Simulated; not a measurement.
# Timings for TiH3O2Cl2F: HF and B3LYP

TiH3O2Cl2F has 9 atoms, and is taken here as neutral and with spin multiplicity 1. A geometry optimisation at the B3LYP/def2-SVP level (124 basis functions) finished in 36 s, on 4 threads of an Arm Neoverse V1.

Neighbour distances at the start: Ti–Cl 2.19 to 2.33 Å, Ti–F 1.73 Å, Ti–O 1.76 Å, O–H 0.97 to 0.99 Å. No bond of normal length joins TiHOCl2F and H2O, which come within 2.57 Å. Geometry optimisation, computed with an electronic-structure code. Settings: def2-SVP (124 functions). B3LYP took 36 s on 4 threads of an Arm Neoverse V1. Result: energy −2021.69220 hartree, dipole 4.04 D.

Neighbour distances at the start: Ti–Cl 2.21 to 2.33 Å, Ti–F 1.71 Å, Ti–O 1.71 Å, O–H 0.95 to 0.97 Å. No bond of normal length joins TiHOCl2F and H2O, which come within 2.57 Å. Geometry optimisation, run with an electronic-structure code. Settings: def2-SVP (124 functions). HF took 34 s on 2 threads of an Arm Neoverse V2. Result: energy −2017.96582 hartree, dipole 4.16 D.

The B3LYP run was launched with `dft run input.yaml --threads 4 --pin off --max-ram 5120MiB --backend cpu --events-out ev --progress --plain --runs-dir out`.

Times are wall-clock times, each measured once on a shared host, where other jobs can slow it. The program was a development build of December 2026, and later builds may differ in speed. Unless noted, its times include a search for a lower state from other starts. The results hold for the settings shown, and need not be converged.
